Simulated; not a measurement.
# ScAl15N16: results and run times by method

The system is a periodic cell of composition ScAl15N16. A run at the HSE06 level (96 atoms, 1×1×1 k mesh) needed 4.3 min, on 7 threads of an Arm Neoverse V2. Every run below took under five minutes.

Cell: 96 atoms, space group P1, edges of 9.367, 10.908 and 10.024 Å, angles of 90°, 10.67 Å³ per atom. Single point with forces, populations and analysis of states, run with an electronic-structure code. Settings: plane waves to 420 eV with PAW; a 1×1×1 k mesh; no spin polarisation. HSE06 took 4.3 min on 7 threads of an Arm Neoverse V2. Result: gap 5.48 eV, largest force 0.272 eV/Å.

Starting cell: 96 atoms, space group P1, edges of 9.445, 10.907 and 9.903 Å, angles of 90°, 10.63 Å³ per atom. Relaxation of the atoms and part of the cell, computed with an electronic-structure code. Further output: populations. Settings: plane waves to 420 eV with PAW; a 1×1×1 shifted k mesh; no spin polarisation. PBEsol took 60 s on 7 threads of an Arm Neoverse V2. Result: relaxed volume 10.67 Å³/atom, gap 4.43 eV.

Times are wall-clock times, each measured once on a host shared with other jobs, which makes it rough. The program was a development build of December 2026, and later builds may differ in speed. Gaps are read on the k mesh, which can miss the band edges. The results hold for the settings shown, and need not be converged.
